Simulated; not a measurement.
What PBE and CCSD(T) cost for CH4BrIn

CH4BrIn has 7 atoms, and is taken here with a charge of +1 and with spin multiplicity 2. A run at the CCSD(T)/def2-SVP level (92 basis functions) finished in 4.9 min, on 1 thread of an Arm Neoverse V2. Every run below took under ten minutes.

Neighbour distances: In–Br 2.50 Å, In–C 2.13 Å, In–H 1.71 Å, C–H 1.09 Å. Single points, run with an electronic-structure code. Settings: def2-SVP (92 functions); unrestricted; core potential. Hardware for each run: 1 thread of an Arm Neoverse V2.

Method   Energy (hartree)  Correlation energy (hartree)  Wall time  Notes
PBE      −2803.70341       –                             22 s
SVWN5    −2799.88812       –                             11 s
r²SCAN   −2804.18267       –                             56 s
HF       −2801.18508       –                             20 s
B3LYP    −2804.24175       –                             29 s
BHLYP    −2804.02177       –                             41 s
PBE0     −2803.79378       –                             31 s
B2PLYP   −2803.41350       –                             60 s       14 frozen orbitals
MP2      −2801.62285       −0.43777                      67 s       14 frozen orbitals
CCSD(T)  −2801.67324       −0.48816                      4.9 min    14 frozen orbitals

No ratio to PBE is drawn for the higher levels, because of different settings or searches for a lower state. MP2 gives 90 % of the correlation energy of CCSD(T).

The CCSD(T) run was launched with:
    dft run job.yaml --threads 1 --pin off --max-ram 2610MiB --events-out events.jsonl --progress --plain --runs-dir runs

Each time is the wall time of a single run on a shared host, where other jobs can slow it. The times of the program are those of a development build of December 2026. Unless noted, its times include a search for a lower state from other starts. Results belong to these settings; their convergence is not shown here.
